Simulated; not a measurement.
# What HF and r²SCAN cost for SnSiH4OCl

SnSiH4OCl has 8 atoms, and is taken here as neutral and with spin multiplicity 2. A run at the r²SCAN-D4/def2-SVP level (96 basis functions) took 2.4 s, on 2 threads of an Intel Xeon Platinum 8375C (Ice Lake). Every run below took under ten seconds.

Neighbour distances: Sn–Cl 2.39 Å, Sn–O 2.11 Å, Si–O 1.60 Å, Si–H 1.46 to 1.47 Å. No bond of normal length joins SnSiH3OCl and H, which come within 2.15 Å. Single points, run with an electronic-structure code. Settings: unrestricted. Each one ran with 2 threads of an Intel Xeon Platinum 8375C (Ice Lake).
- r²SCAN-D4 (def2-SVP, 96 functions; no search from other starts; core potential): 2.4 s; energy −1041.34052 hartree
- HF (STO-3G, 54 functions): 1.3 s; energy −6779.64193 hartree

No cost ratio is given, since the runs differ in settings.

The r²SCAN-D4/def2-SVP run was launched with `dft run input.yaml --threads 2 --pin off --max-ram 4350MiB --events-out events.jsonl --progress --plain --runs-dir runs`.

Times are wall-clock times, each measured once on a host shared with other jobs, which makes it rough. The program was a development build of December 2026, and later builds may differ in speed. Unless noted, its times include a search for a lower state from other starts. The results hold for the settings shown, and need not be converged.
